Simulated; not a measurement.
# C2H5AlMg at 2 levels of theory: results, times and hardware

C2H5AlMg (SMILES [CH2]1[CH2][AlH][Mg]1) has 9 atoms, and is taken here as neutral and with spin multiplicity 1. A run at the r²SCAN-D4/def2-SVP level (89 basis functions) took 2.0 s, on 2 threads of an Arm Neoverse V1. Every run below took under ten seconds.

Neighbour distances include: Mg–Al 2.55 Å, Al–C 2.10 Å, Mg–C 2.22 Å, C–C 1.50 Å. Single points, computed with an electronic-structure code. Each one ran with 2 threads of an Arm Neoverse V1.

| Method | Basis | Energy (hartree) | Wall time | Notes |
| --- | --- | --- | --- | --- |
| r²SCAN-D4 | def2-SVP (89 functions) | −521.33284 | 2.0 s | no search from other starts |
| HF | STO-3G (33 functions) | −513.69712 | 0.14 s |  |

No ratio is drawn from the two times, since the runs differ in settings.

The r²SCAN-D4/def2-SVP run was launched with `dft run input.yaml --threads 2 --pin off --max-ram 4350MiB --events-out events.jsonl --progress --plain --runs-dir runs`.

Times are wall-clock times, each measured once on a host shared with other jobs, which makes it rough. The times of the program are those of a development build of December 2026. Unless noted, its times include a search for a lower state from other starts. The results hold for the settings shown, and need not be converged.
